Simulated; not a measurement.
How long does CCSD(T) take for PO?

PO has 2 atoms, and is taken here as neutral and with spin multiplicity 6, which need not be its ground state. A run at the CCSD(T)/def2-QZVPP level (127 basis functions) finished in 21 s, on 4 threads of an Arm Neoverse V2.

Neighbour distances: P–O 1.72 Å. Single points, run with an electronic-structure code.

Method               Basis                       Energy (hartree)  Correlation energy (hartree)  Wall time  Hardware                                            Notes
PBE                  cc-pVDZ (32 functions)      −415.94307        –                             1.3 s      1 thread, AMD EPYC 7R13 (Zen 3)                     unrestricted
r²SCAN               cc-pVDZ (32 functions)      −416.12701        –                             3.0 s      1 thread, AMD EPYC 7R13 (Zen 3)                     unrestricted
HF                   cc-pVDZ (32 functions)      −415.30806        –                             0.64 s     1 thread, AMD EPYC 7R13 (Zen 3)                     unrestricted
B3LYP                cc-pVDZ (32 functions)      −416.18940        –                             2.5 s      1 thread, AMD EPYC 7R13 (Zen 3)                     unrestricted
PBE0                 cc-pVDZ (32 functions)      −415.97633        –                             1.9 s      1 thread, AMD EPYC 7R13 (Zen 3)                     unrestricted
ωB97M-V              cc-pVDZ (32 functions)      −416.12782        –                             6.5 s      1 thread, AMD EPYC 7R13 (Zen 3)                     unrestricted
PBE-QIDH             cc-pVDZ (32 functions)      −415.85144        –                             2.6 s      1 thread, AMD EPYC 7R13 (Zen 3)                     6 frozen orbitals; unrestricted
RPA@PBE              cc-pVDZ (32 functions)      −415.63436        −0.34636                      2.3 s      1 thread, AMD EPYC 7R13 (Zen 3)                     6 frozen orbitals; unrestricted
FIC-NEVPT4(SD)(7,7)  6-31G (22 functions)        −415.34126        –                             1.1 s      1 thread, Arm Neoverse V2                           frozen core; restricted open-shell
CCSD(T)              cc-pVDZ (32 functions)      −415.52568        −0.21761                      1.7 s      1 thread, AMD EPYC 7R13 (Zen 3)                     6 frozen orbitals; unrestricted
CCSD(T)              def2-QZVPP (127 functions)  −415.67850        −0.31051                      21 s       4 threads, Arm Neoverse V2                          6 frozen orbitals; unrestricted
CCSDT(Q)             cc-pVDZ (32 functions)      −415.52682        −0.21875                      8.0 s      1 thread, AMD EPYC 7R13 (Zen 3)                     6 frozen orbitals; unrestricted
CCSDTQ               cc-pVDZ (32 functions)      −415.52682        −0.21875                      90 s       1 × NVIDIA H100 + 2 threads, AMD EPYC 7R13 (Zen 3)  6 frozen orbitals; unrestricted
full CI              6-31G (22 functions)        −415.34627        –                             26 s       1 thread, Arm Neoverse V2                           6 frozen orbitals; restricted open-shell

No ratio to PBE/cc-pVDZ is drawn for the higher levels, because of different hardware or settings or searches for a lower state. CCSDTQ/cc-pVDZ lies 1.14 millihartree below CCSD(T)/cc-pVDZ.

The CCSD(T)/def2-QZVPP run was launched with:
    dft run in.yaml --threads 4 --pin off --events-out ev --progress --plain --max-ram 9574MiB

Each time is the wall time of a single run on a shared host, where other jobs can slow it. Other jobs may have used the GPU too. The times of the program are those of a development build of December 2026. Unless noted, its times include a search for a lower state from other starts. The results hold for the settings shown, and need not be converged.
